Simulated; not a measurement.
# Timings for BePd3O4: PBE and r²SCAN

The system is a crystal of composition BePd3O4. A run at the r²SCAN level (8 atoms, 8×8×6 k mesh) took 5.6 min, on 1 thread of an Intel Xeon Platinum 8375C (Ice Lake). Every run below took under ten minutes.

Cell: 8 atoms, space group Cm, edges of 4.287, 4.287 and 5.271 Å, angles of 97.9°, 97.9° and 95.9°, 11.78 Å³ per atom. Single points with forces and stress, computed with an electronic-structure code. Settings: no spin polarisation. Each one ran with 1 thread of an Intel Xeon Platinum 8375C (Ice Lake).

| Method | Basis | k mesh | Gap (eV) | Pressure (GPa) | Largest force (eV/Å) | Wall time | Notes |
| --- | --- | --- | --- | --- | --- | --- | --- |
| PBE | PAW, 420 eV | 6×6×4 | none | 0.2 | 0.053 | 13 s |  |
| r²SCAN | PAW, 500 eV | 8×8×6 | none | −5.0 | 0.169 | 5.6 min | also bands on a path, DOS, Bader charges, populations and fields on a grid |

No ratio is drawn from the two times, since the runs differ in settings.

The r²SCAN run was launched with `dft run input.yaml --threads 1 --pin off --max-ram 2560MiB --backend cpu --events-out ev --progress --plain --runs-dir out`.

Each time is the wall time of a single run on a shared host, where other jobs can slow it. The times of the program are those of a development build of December 2026. The results hold for the settings shown, and need not be converged.
